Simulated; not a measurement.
# How long does CCSD(T) take for C3H4F2O2S?

C3H4F2O2S (SMILES O=S1(=O)CC(F)(F)C1) has 12 atoms, and is taken here as neutral and with spin multiplicity 1. A run at the CCSD(T)/def2-SVP level (136 basis functions) took 32 s, on 4 threads of an Arm Neoverse V1.

Neighbour distances include: S–O 1.46 Å, C–S 1.84 Å, C–F 1.35 Å, C–C 1.54 Å. Single points, run with an electronic-structure code. Each run used 4 threads of an Arm Neoverse V1.

| Method | Basis | Energy (hartree) | Correlation energy (hartree) | Wall time | Notes |
| --- | --- | --- | --- | --- | --- |
| MP2 | def2-TZVPP (315 functions) | −863.85838 | −1.64784 | 8.1 s | 12 frozen orbitals |
| CCSD(T) | def2-SVP (136 functions) | −862.79794 | −1.35592 | 32 s | 12 frozen orbitals |

No cost ratio is given, since the runs differ in settings.

Another geometry was used too. Neighbour distances include: S–O 1.43 Å, C–S 1.83 Å, C–F 1.36 Å, C–C 1.53 Å. Single point, computed with an electronic-structure code. Settings: def2-SVP (136 functions); no search from other starts. r²SCAN-D4 took 2.0 s on 4 threads of an Arm Neoverse V1. Result: energy −864.23168 hartree.

The CCSD(T)/def2-SVP run was launched with `dft run input.yaml --threads 4 --pin off --max-ram 7830MiB --events-out events.jsonl --progress --plain --runs-dir runs`.

Times are wall-clock times, each measured once on a host shared with other jobs, which makes it rough. The times of the program are those of a development build of December 2026. Unless noted, its times include a search for a lower state from other starts. The results hold for the settings shown, and need not be converged.
